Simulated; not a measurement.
# BeCd3Se4: results and run times by method

The system is a crystal of composition BeCd3Se4. A run at the r²SCAN level (8 atoms, 6×6×6 k mesh) needed 36 s, on 2 threads of an Arm Neoverse V2. Every run below took under a minute.

Cell: 8 atoms, space group I-42m, edges of 7.171 Å, angles of 131.5°, 131.5° and 71.1°, 25.35 Å³ per atom. Single points with forces and stress, run with an electronic-structure code. Settings: a 6×6×6 k mesh; no spin polarisation. Each run used 2 threads of an Arm Neoverse V2.

| Method | Basis | Gap (eV) | Pressure (GPa) | Largest force (eV/Å) | Wall time | Notes |
| --- | --- | --- | --- | --- | --- | --- |
| PBE | PAW, 420 eV | 1.10 | 1.4 | 0.107 | 23 s | also bands on a path |
| r²SCAN | PAW, 500 eV | 1.58 | 0.0 | 0.000 | 36 s |  |

No ratio is drawn from the two times, since the runs differ in settings.

The r²SCAN run was launched with `dft run input.yaml --threads 2 --pin off --max-ram 3686MiB --backend cpu --events-out ev --progress --plain --runs-dir out`.

Times are wall-clock times, each measured once on a host shared with other jobs, which makes it rough. The program was a development build of December 2026, and later builds may differ in speed. Gaps are read on the k mesh, which can miss the band edges. Results belong to these settings; their convergence is not shown here.
